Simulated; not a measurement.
# The cost of calculations on C6H8Cl2

C6H8Cl2 (SMILES C=C(C=C(C)Cl)CCl) has 16 atoms, and is taken here as neutral and with spin multiplicity 1. A run at the r²SCAN-D4/def2-SVP level (160 basis functions) needed 1.9 s, on 4 threads of an Arm Neoverse V2. Every run below took under ten seconds.

Neighbour distances: C–Cl 1.74 to 1.79 Å, C–C 1.33 to 1.51 Å, C–H 1.08 to 1.09 Å. Single points, computed with an electronic-structure code. Each run used 4 threads of an Arm Neoverse V2.

| Method | Basis | Energy (hartree) | Wall time | Notes |
| --- | --- | --- | --- | --- |
| r²SCAN-D4 | def2-SVP (160 functions) | −1153.15217 | 1.9 s | no search from other starts |
| HF | STO-3G (56 functions) | −1138.17786 | 0.20 s |  |

No cost ratio is given, since the runs differ in settings.

The r²SCAN-D4/def2-SVP run was launched with `dft run input.yaml --threads 4 --pin off --max-ram 7830MiB --events-out events.jsonl --progress --plain --runs-dir runs`.

Times are wall-clock times, each measured once on a shared host, where other jobs can slow it. The program was a development build of December 2026, and later builds may differ in speed. Unless noted, its times include a search for a lower state from other starts. The results hold for the settings shown, and need not be converged.
